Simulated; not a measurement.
# BSiSbH: results and run times by method

BSiSbH has 4 atoms, and is taken here with a charge of −1 and with spin multiplicity 3, which need not be its ground state. A run at the r²SCAN-D4/def2-SVPD level (84 basis functions) finished in 2.5 s, on 1 thread of an Intel Xeon 6975P-C (Granite Rapids). Every run below took under ten seconds.

Neighbour distances: Si–Sb 3.02 Å, B–Sb 2.27 Å, B–Si 1.84 Å, Sb–H 1.53 Å. Single points, run with an electronic-structure code. Settings: unrestricted. Each run used 1 thread of an Intel Xeon 6975P-C (Granite Rapids).
- r²SCAN-D4 (def2-SVPD, 84 functions; no search from other starts; core potential): 2.5 s; energy −554.99316 hartree
- HF (STO-3G, 42 functions): 1.6 s; energy −6561.51639 hartree

No cost ratio is given, since the runs differ in settings. The highest filled level lies above zero in at least one run, where the extra charge is then held only by the finite basis.

The r²SCAN-D4/def2-SVPD run was launched with `dft run input.yaml --threads 1 --pin off --max-ram 2610MiB --events-out events.jsonl --progress --plain --runs-dir runs`.

Each time is the wall time of a single run on a shared host, where other jobs can slow it. The program was a development build of December 2026, and later builds may differ in speed. Unless noted, its times include a search for a lower state from other starts. The results hold for the settings shown, and need not be converged.
